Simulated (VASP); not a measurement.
# What PBE and r²SCAN cost for Zn4O

The system is a crystal of composition Zn4O. A run at the r²SCAN level (5 atoms, 10×10×10 k mesh) needed 25 min in VASP, with 1 MPI rank on an Intel Xeon.

Cell: 5 atoms, space group I-42m, edges of 5.210 Å, angles of 134.1°, 134.1° and 66.9°, 14.34 Å³ per atom. Single points with forces, stress and fields on a grid, run with VASP 6.6.1. Settings: a 10×10×10 k mesh; no spin polarisation.
- PBE (plane waves to 520 eV with PAW (O, Zn)): 4.8 min with 1 MPI rank on an AMD EPYC (Zen 5); no gap, pressure 0.5 GPa, largest force 0.045 eV/Å
- r²SCAN (plane waves to 660 eV with PAW (O, Zn)): 25 min with 1 MPI rank on an Intel Xeon; no gap, pressure −3.9 GPa, largest force 0.101 eV/Å

No cost ratio is given, since the runs differ in hardware and settings. The time of r²SCAN includes a first step with PBE, which took 6.5 min.

Each step of the r²SCAN run was launched with `mpirun -np 1 vasp_std > vasp.out`.

Each time is the wall time of a single run on a shared host, where other jobs can slow it. Results belong to these settings; their convergence is not shown here.
